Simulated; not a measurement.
# C5H6GeN2: results and run times by method

C5H6GeN2 (SMILES C#Cc1nc[nH][c]1[GeH3]) has 14 atoms, and is taken here as neutral and with spin multiplicity 1. A run at the CCSD(T)/def2-SVP level (160 basis functions) needed 2.8 min, on 2 threads of an Intel Xeon at 2.5 GHz (Skylake/Cascade Lake). Every run below took under five minutes.

Neighbour distances include: Ge–C 1.94 Å, C–N 1.32 to 1.39 Å, C–C 1.23 to 1.42 Å, Ge–H 1.55 Å. Single points, computed with an electronic-structure code. Hardware for each run: 2 threads of an Intel Xeon at 2.5 GHz (Skylake/Cascade Lake).
- MP2 (def2-TZVPP, 349 functions; 16 frozen orbitals): 64 s; energy −2378.55944 hartree, correlation energy −1.43666 hartree
- CCSD(T) (def2-SVP, 160 functions; 16 frozen orbitals): 2.8 min; energy −2377.80800 hartree, correlation energy −1.28477 hartree

No cost ratio is given, since the runs differ in settings.

Another geometry was used too. Neighbour distances include: Ge–C 1.92 Å, C–N 1.30 to 1.37 Å, C–C 1.20 to 1.41 Å, Ge–H 1.49 to 1.50 Å. Single point, run with an electronic-structure code. Settings: def2-SVP (160 functions); no search from other starts. r²SCAN-D4 took 8.7 s on 2 threads of an Intel Xeon at 2.5 GHz (Skylake/Cascade Lake). Result: energy −2379.90548 hartree, HOMO–LUMO gap 4.58 eV.

The CCSD(T)/def2-SVP run was launched with `dft run input.yaml --threads 2 --pin off --max-ram 5220MiB --events-out events.jsonl --progress --plain --runs-dir runs`.

Each time is the wall time of a single run on a host shared with other jobs, which makes it rough. The times of the program are those of a development build of December 2026. Unless noted, its times include a search for a lower state from other starts. The results hold for the settings shown, and need not be converged.
